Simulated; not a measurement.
# AlGeH7O at 2 levels of theory: results, times and hardware

AlGeH7O has 10 atoms, and is taken here as neutral and with spin multiplicity 1. A geometry optimisation at the PBE0-D4/def2-SVP level (99 basis functions) took 55 s, on 2 threads of an Intel Xeon Platinum 8259CL (Cascade Lake). Every run below took under a minute.

Neighbour distances at the start: Al–O 1.71 Å, Ge–H 1.53 to 1.55 Å, Al–H 1.58 to 1.59 Å, O–H 0.98 Å. No bond of normal length joins GeH4 and AlH3O, which come within 1.86 Å. Geometry optimisation, computed with an electronic-structure code. Settings: def2-SVP (99 functions). PBE0-D4 took 55 s on 2 threads of an Intel Xeon Platinum 8259CL (Cascade Lake). Result: energy −2398.01774 hartree, dipole 2.06 D.

Neighbour distances at the start: Al–O 1.73 Å, Ge–H 1.54 to 1.55 Å, Al–H 1.59 to 1.60 Å, O–H 0.99 Å. No bond of normal length joins GeH4 and AlH3O, which come within 1.86 Å. Geometry optimisation, run with an electronic-structure code. Settings: def2-SVP (99 functions). PBE took 28 s on 2 threads of an Arm Neoverse V2. Result: energy −2397.92273 hartree, dipole 2.15 D.

The PBE0-D4 run was launched with `dft run input.yaml --threads 2 --pin off --max-ram 3072MiB --backend cpu --events-out ev --progress --plain --runs-dir out`.

Times are wall-clock times, each measured once on a shared host, where other jobs can slow it. The times of the program are those of a development build of December 2026. Unless noted, its times include a search for a lower state from other starts. Results belong to these settings; their convergence is not shown here.
